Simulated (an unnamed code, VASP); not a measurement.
# UP at 2 levels of theory: results, times and hardware

The system is a crystal of composition UP. A run at the r²SCAN level (2 atoms, 10×10×10 k mesh) finished in 9.9 s in the unnamed code, on 2 threads of an Intel Xeon 6975P-C (Granite Rapids).

Cell: 2 atoms, space group F-43m, edges of 4.295 Å, angles of 60°, 28.02 Å³ per atom. Single point with populations and fields on a grid, computed with VASP 6.6.1. Settings: plane waves to 500 eV with PAW (P, U); a 10×10×10 k mesh; spin-polarised; LDA, with 1 MPI rank on an Intel Xeon Platinum 8559C (Emerald Rapids). Result: no gap, pressure 0.0 GPa, net moment 3.00 μB.

Another cell: 2 atoms, space group F-43m, edges of 4.524 Å, angles of 60°, 32.74 Å³ per atom. Single point with forces and stress, run with the unnamed code. Settings: plane waves to 500 eV with PAW; a 10×10×10 k mesh; no spin polarisation. r²SCAN took 9.9 s on 2 threads of an Intel Xeon 6975P-C (Granite Rapids). Result: no gap, pressure −5.8 GPa.

The r²SCAN run was launched with `dft run input.yaml --threads 2 --pin off --max-ram 3072MiB --backend cpu --events-out ev --progress --plain --runs-dir out`.

Each time is the wall time of a single run on a host shared with other jobs, which makes it rough. The unnamed code was a development build of December 2026, and later builds may differ in speed. Some runs may not have reached the lowest state. The results hold for the settings shown, and need not be converged.
